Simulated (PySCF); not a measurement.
# C3H8GaN: results and run times by method

C3H8GaN (SMILES CC#[N+][GaH2-][CH3]) has 13 atoms, and is taken here as neutral and with spin multiplicity 1. An NMR calculation at the B3LYP/pcSseg-1 level (149 basis functions) took 8.9 s in PySCF, on 1 thread of an AMD EPYC 9R45 (Zen 5). Every run below took under a minute.

Neighbour distances include: Ga–N 2.16 Å, Ga–C 1.99 Å, C–N 1.15 Å, C–C 1.45 Å. NMR calculations, computed with PySCF 2.14.0 (with in-house routines). Settings: pcSseg-1 (149 functions); density fitting.

| Method | Mean C shielding (ppm) | Mean H shielding (ppm) | HOMO–LUMO gap (eV) | Wall time | Hardware |
| --- | --- | --- | --- | --- | --- |
| BP86 | 141.6 | 29.41 | 4.29 | 14 s | 1 thread, AMD EPYC 9R45 (Zen 5) |
| PBE | 142.2 | 29.38 | 4.28 | 14 s | 1 thread, AMD EPYC 9R45 (Zen 5) |
| B3LYP | 140.8 | 29.62 | 6.04 | 8.9 s | 1 thread, AMD EPYC 9R45 (Zen 5) |
| PBE0 | 145.5 | 29.51 | 6.54 | 9.9 s | 1 thread, Arm Neoverse V2 |

At the same numerical settings on the same kind of machine, B3LYP took about 0.64 times as long as PBE. A ratio under one can come from fewer iterations or a quieter host. No ratio to PBE is drawn for PBE0, since the runs differ in hardware.

Times are wall-clock times, each measured once on a host shared with other jobs, which makes it rough. Results belong to these settings; their convergence is not shown here.
